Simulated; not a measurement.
# AlBGeH4Cl2: results and run times by method

AlBGeH4Cl2 has 9 atoms, and is taken here as neutral and with spin multiplicity 1. A run at the r²SCAN-D4/def2-SVP level (120 basis functions) finished in 2.6 s, on 2 threads of an Intel Xeon 6975P-C (Granite Rapids). Every run below took under ten seconds.

Neighbour distances include: Ge–Cl 2.49 to 2.50 Å, B–Ge 2.07 Å, Al–Cl 2.14 to 2.21 Å, B–Cl 2.00 Å. Single points, run with an electronic-structure code. Each run used 2 threads of an Intel Xeon 6975P-C (Granite Rapids).
- r²SCAN-D4 (def2-SVP, 120 functions; no search from other starts): 2.6 s; energy −3266.39067 hartree, HOMO–LUMO gap 2.61 eV
- HF (STO-3G, 54 functions): 0.40 s; energy −3226.73383 hartree

No cost ratio is given, since the runs differ in settings.

The r²SCAN-D4/def2-SVP run was launched with `dft run input.yaml --threads 2 --pin off --max-ram 4350MiB --events-out events.jsonl --progress --plain --runs-dir runs`.

Each time is the wall time of a single run on a shared host, where other jobs can slow it. The program was a development build of December 2026, and later builds may differ in speed. Unless noted, its times include a search for a lower state from other starts. Results belong to these settings; their convergence is not shown here.
